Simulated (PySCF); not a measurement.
The cost of calculations on C6H16N2

C6H16N2 (SMILES CCC(C)N(C)NC) has 24 atoms, and is taken here as neutral and with spin multiplicity 1. An NMR calculation at the PBE0/pcSseg-1 level (216 basis functions) finished in 43 s in PySCF, on 1 thread of an Arm Neoverse V1. Every run below took under a minute.

Neighbour distances include: N–N 1.39 Å, C–N 1.44 to 1.46 Å, C–C 1.52 to 1.53 Å, N–H 1.02 Å. NMR calculations, computed with PySCF 2.14.0 (with in-house routines). Settings: pcSseg-1 (216 functions); density fitting. Hardware for each run: 1 thread of an Arm Neoverse V1.

Method  Mean C shielding (ppm)  Mean H shielding (ppm)  HOMO–LUMO gap (eV)  Wall time  Notes
B97-2   152.8                   29.82                   7.24                40 s
PBE0    154.1                   29.65                   7.62                43 s       continuum solvent, dimethylsulfoxide

No cost ratio is given, since the runs differ in settings.

Each time is the wall time of a single run on a shared host, where other jobs can slow it. Results belong to these settings; their convergence is not shown here.
